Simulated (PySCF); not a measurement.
Timings for C5HF3O2: ωB97X-D and PBE0

C5HF3O2 (SMILES O=C(O)C#CC(F)=C(F)F) has 11 atoms, and is taken here as neutral and with spin multiplicity 1. An NMR calculation at the PBE0/pcSseg-1 level (175 basis functions) finished in 22 s in PySCF, on 1 thread of an Intel Xeon 6975P-C (Granite Rapids). Every run below took under a minute.

Neighbour distances: C–F 1.32 to 1.34 Å, C–O 1.20 to 1.33 Å, C–C 1.21 to 1.44 Å, O–H 0.97 Å. NMR calculations with field gradients, run with PySCF 2.14.0 (with in-house routines). Settings: pcSseg-1 (175 functions); density fitting. Each run used 1 thread of an Intel Xeon 6975P-C (Granite Rapids).

Method   Mean C shielding (ppm)  Mean H shielding (ppm)  HOMO–LUMO gap (eV)  Wall time  Notes
PBE0     58.4                    25.28                   5.50                22 s       also fields on a grid
ωB97X-D  58.5                    25.31                   8.97                22 s

No ratio is drawn from the two times, since the runs differ in settings.

Each time is the wall time of a single run on a shared host, where other jobs can slow it. Results belong to these settings; their convergence is not shown here.
